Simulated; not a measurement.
# HfHO2 at 8 levels of theory: results, times and hardware

HfHO2 has 4 atoms, and is taken here with a charge of +1 and with spin multiplicity 1. A run at the RPA@PBE/def2-SVP level (65 basis functions) took 35 s, on 1 thread of an AMD EPYC 7R13 (Zen 3). Every run below took under five minutes.

Neighbour distances: Hf–O 1.83 Å, Hf–H 1.92 Å. Single points, run with an electronic-structure code. Settings: def2-SVP (65 functions); unrestricted; core potential. Each run used 1 thread of an AMD EPYC 7R13 (Zen 3).

| Method | Energy (hartree) | Correlation energy (hartree) | Wall time | Notes |
| --- | --- | --- | --- | --- |
| PBE | −198.42130 | – | 23 s |  |
| r²SCAN | −198.48638 | – | 76 s | also forces |
| HF | −197.30563 | – | 3.8 s |  |
| B3LYP | −198.54416 | – | 28 s |  |
| PBE0 | −198.34919 | – | 19 s | also forces |
| r²SCAN0 | −198.40013 | – | 30 s |  |
| B2PLYP | −198.21843 | – | 17 s | 6 frozen orbitals |
| RPA@PBE | −197.91575 | −0.78800 | 35 s | 6 frozen orbitals |

No ratio to PBE is drawn for the higher levels, because of different settings or searches for a lower state. ⟨S²⟩ of the unrestricted determinant reaches 1.02, against 0.00 for a pure spin state.

The RPA@PBE run was launched with `dft run in.yaml --threads 1 --pin off --events-out ev --progress --plain --max-ram 4096MiB --backend cpu`.

Times are wall-clock times, each measured once on a host shared with other jobs, which makes it rough. The times of the program are those of a development build of December 2026. Unless noted, its times include a search for a lower state from other starts. The results hold for the settings shown, and need not be converged.
